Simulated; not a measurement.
# Cd4O3: results and run times by method

Cd4O3 has 7 atoms, and is taken here as neutral and with spin multiplicity 1. A run at the PBE0-D4/def2-TZVP level (253 basis functions) finished in 2.6 s, on 4 threads of an AMD EPYC 9R45 (Zen 5).

Neighbour distances: Cd–Cd 2.68 to 3.04 Å, Cd–O 1.98 to 2.59 Å, O–O 1.30 Å. Single points, run with an electronic-structure code. Settings: def2-TZVP (253 functions); no search from other starts; core potential. Each one ran with 4 threads of an AMD EPYC 9R45 (Zen 5).

| Method | Energy (hartree) | HOMO–LUMO gap (eV) | Wall time | Notes |
| --- | --- | --- | --- | --- |
| PBE-D4 | −896.56271 | – | 1.5 s | started from an earlier run |
| PBE0-D4 | −896.46339 | 1.59 | 2.6 s |  |
| ωB97X-V | −896.49814 | 5.09 | 6.5 s | started from an earlier run |

No ratio to PBE-D4 is drawn for PBE0-D4 or ωB97X-V, because of different settings or a start from an earlier run.

The PBE0-D4 run was launched with `dft run in.yaml --threads 4 --pin off --events-out ev --progress --plain --max-ram 4787MiB`.

Each time is the wall time of a single run on a shared host, where other jobs can slow it. The program was a development build of December 2026, and later builds may differ in speed. Results belong to these settings; their convergence is not shown here.
